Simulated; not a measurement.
# Hf2MnIr at 2 levels of theory: results, times and hardware

The system is a crystal of composition Hf2MnIr. A relaxation of cell and atoms at the r²SCAN level (4 atoms, 12×12×12 k mesh) needed 3.3 min, on 1 thread of an Arm Neoverse V1. Every run below took under five minutes.

Starting cell: 4 atoms, space group Fm-3m, edges of 4.560 Å, angles of 60°, 16.76 Å³ per atom. Relaxations of cell and atoms, computed with an electronic-structure code. Settings: a 12×12×12 k mesh; no spin polarisation.

| Method | Basis | Relaxed volume (Å³/atom) | Gap (eV) | Wall time | Hardware |
| --- | --- | --- | --- | --- | --- |
| PBE | PAW, 420 eV | 16.71 | none | 49 s | 1 thread, Arm Neoverse V2 |
| r²SCAN | PAW, 500 eV | 16.47 | none | 3.3 min | 1 thread, Arm Neoverse V1 |

No cost ratio is given, since the runs differ in hardware and settings.

The r²SCAN run was launched with `dft run input.yaml --threads 1 --pin off --max-ram 2560MiB --backend cpu --events-out ev --progress --plain --runs-dir out`.

Each time is the wall time of a single run on a shared host, where other jobs can slow it. The times of the program are those of a development build of December 2026. The results hold for the settings shown, and need not be converged.
